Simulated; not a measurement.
N2S3O2 at 2 levels of theory: results, times and hardware

The system is a crystal of composition N2S3O2. A run at the r²SCAN level (14 atoms, 6×6×4 k mesh) took 2.1 min, on 1 thread of an Arm Neoverse V2.

Starting cell: 14 atoms, space group C2/c, edges of 8.569, 8.569 and 6.840 Å, angles of 96.7°, 96.7° and 30.9°, 18.27 Å³ per atom. Relaxation of the atoms, computed with an electronic-structure code. Further output: populations and field gradients. Settings: plane waves to 420 eV with PAW; a 6×6×4 k mesh; no spin polarisation. PBE took 12 min on 1 thread of an Arm Neoverse V2. Result: gap 0.69 eV.

Cell: 14 atoms, space group C2/c, edges of 8.569, 8.569 and 6.840 Å, angles of 96.7°, 96.7° and 30.9°, 18.27 Å³ per atom. Single point with forces, stress, populations, fields on a grid and field gradients, computed with an electronic-structure code. Settings: plane waves to 500 eV with PAW; a 6×6×4 k mesh; no spin polarisation. r²SCAN took 2.1 min on 1 thread of an Arm Neoverse V2. Result: gap 0.82 eV, pressure −0.1 GPa, largest force 0.842 eV/Å.

The forces show that the atoms are well away from equilibrium.

The r²SCAN run was launched with:
    dft run input.yaml --threads 1 --pin off --max-ram 3072MiB --backend cpu --events-out ev --progress --plain --runs-dir out

Each time is the wall time of a single run on a host shared with other jobs, which makes it rough. The program was a development build of December 2026, and later builds may differ in speed. Gaps are read on the k mesh, which can miss the band edges. Results belong to these settings; their convergence is not shown here.
